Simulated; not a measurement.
# What PBE and r²SCAN cost for MgReO4

The system is a crystal of composition MgReO4. A run at the r²SCAN level (6 atoms, 8×8×12 k mesh) took 2.2 min, on 1 thread of an Arm Neoverse V2. Every run below took under five minutes.

Cell: 6 atoms, space group Cmmm, edges of 4.685, 4.685 and 3.104 Å, angles of 90°, 90° and 91.8°, 11.35 Å³ per atom. Single points with forces, stress and populations, run with an electronic-structure code. Settings: an 8×8×12 k mesh; spin-polarised.
- PBE (plane waves to 420 eV with PAW; also analysis of states): 3.3 min on 2 threads of an Arm Neoverse N1; gap 0.17 eV, pressure −3.0 GPa, largest force 0.477 eV/Å, net moment 1.00 μB
- r²SCAN (plane waves to 500 eV with PAW): 2.2 min on 1 thread of an Arm Neoverse V2; gap 0.88 eV, pressure −9.1 GPa, largest force 0.866 eV/Å, net moment 1.00 μB

No cost ratio is given, since the runs differ in hardware and settings.

The r²SCAN run was launched with `dft run input.yaml --threads 1 --pin off --max-ram 2560MiB --backend cpu --events-out ev --progress --plain --runs-dir out`.

Times are wall-clock times, each measured once on a host shared with other jobs, which makes it rough. The program was a development build of December 2026, and later builds may differ in speed. With spin, its times can include a search for a lower state. Gaps are read on the k mesh, which can miss the band edges. Some runs may not have reached the lowest state. The results hold for the settings shown, and need not be converged.
